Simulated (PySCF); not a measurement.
# What ωB97X and PBE0 cost for C5H13BF

C5H13BF (SMILES CCC(C)(C)[BH2-]F) has 20 atoms, and is taken here with a charge of −1 and with spin multiplicity 1. An NMR calculation at the PBE0/pcSseg-1 level (184 basis functions) needed 22 s in PySCF, on 1 thread of an Arm Neoverse V1. Every run below took under a minute.

Neighbour distances include: B–F 1.46 Å, C–C 1.52 to 1.54 Å, B–C 1.66 Å, C–H 1.10 to 1.11 Å. NMR calculation, run with PySCF 2.14.0 (with in-house routines). Settings: pcSseg-1 (184 functions); density fitting. PBE0 took 22 s on 1 thread of an Arm Neoverse V1. Result: mean C shielding 155.2 ppm, mean H shielding 30.18 ppm, HOMO–LUMO gap 7.19 eV.

The geometry is the same as above. Single point, run with PySCF 2.14.0 (with in-house routines). Settings: ma-def2-SVP (191 functions); density fitting; continuum solvent, dichloromethane. ωB97X-D3(BJ) took 13 s on 1 thread of an Arm Neoverse V1. Result: energy −323.14963 hartree, HOMO–LUMO gap 10.06 eV.

Each time is the wall time of a single run on a shared host, where other jobs can slow it. Results belong to these settings; their convergence is not shown here.
